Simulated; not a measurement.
# How long does G₀W₀@PBE take for KAlTe2?

The system is a crystal of composition KAlTe2. A run at the G₀W₀@PBE level (4 atoms, 4×4×4 k mesh) finished in 14 min, on 2 threads of an Arm Neoverse V1.

Cell: 4 atoms, space group R-3m, edges of 8.514 Å, angles of 28.3°, 30.55 Å³ per atom. Single points, computed with an electronic-structure code. Settings: no spin polarisation.
- PBE (plane waves to 420 eV with PAW; 6×6×6 mesh; also fields on a grid and optical spectra): 23 s on 4 threads of an Intel Xeon Platinum 8488C (Sapphire Rapids); gap 0.65 eV
- r²SCAN (plane waves to 500 eV with PAW; 6×6×6 mesh; also optical spectra): 43 s on 4 threads of an Intel Xeon Platinum 8488C (Sapphire Rapids); gap 1.00 eV
- HSE06 (plane waves to 420 eV with PAW; 4×4×4 mesh; also forces, stress and bands on a path): 89 s on 4 threads of an Intel Xeon Platinum 8488C (Sapphire Rapids); gap 1.36 eV, pressure −0.3 GPa, largest force 0.195 eV/Å
- G₀W₀@PBE (plane waves to 420 eV with PAW; 4×4×4 mesh; 459 empty bands; screening to 140 eV; contour deformation): 14 min on 2 threads of an Arm Neoverse V1; gap 1.54 eV

No ratio to PBE is drawn for r²SCAN, HSE06 or G₀W₀@PBE, since the runs differ in hardware or settings. The 1.54 eV of G₀W₀@PBE is a quasiparticle gap; its starting point has 0.75 eV.

The G₀W₀@PBE run was launched with `dft run input.yaml --threads 2 --pin off --max-ram 3686MiB --backend cpu --events-out ev --progress --plain --runs-dir out`.

Each time is the wall time of a single run on a shared host, where other jobs can slow it. The times of the program are those of a development build of December 2026. Gaps are read on the k mesh, which can miss the band edges. Results belong to these settings; their convergence is not shown here.
